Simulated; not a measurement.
# Timings for VCl5: PBE and r²SCAN

The system is a periodic cell of composition VCl5. A relaxation of cell and atoms at the r²SCAN level (12 atoms, 6×6×4 k mesh) took 4.6 min, on 4 threads of an Arm Neoverse V1. Every run below took under five minutes.

Starting cell: 12 atoms, space group P-1, edges of 6.124, 6.633 and 8.949 Å, angles of 109.2°, 90.8° and 116.2°, 25.22 Å³ per atom. Relaxations of cell and atoms, computed with an electronic-structure code. Settings: a 6×6×4 k mesh; no spin polarisation. Each run used 4 threads of an Arm Neoverse V1.

| Method | Basis | Relaxed volume (Å³/atom) | Gap (eV) | Wall time |
| --- | --- | --- | --- | --- |
| PBE | PAW, 420 eV | 30.31 | 1.09 | 3.8 min |
| r²SCAN | PAW, 500 eV | 25.50 | 1.21 | 4.6 min |

No cost ratio is given, since the runs differ in settings.

The r²SCAN run was launched with `dft run input.yaml --threads 4 --pin off --max-ram 8192MiB --backend cpu --events-out ev --progress --plain --runs-dir out`.

Times are wall-clock times, each measured once on a shared host, where other jobs can slow it. The program was a development build of December 2026, and later builds may differ in speed. Gaps are read on the k mesh, which can miss the band edges. Results belong to these settings; their convergence is not shown here.
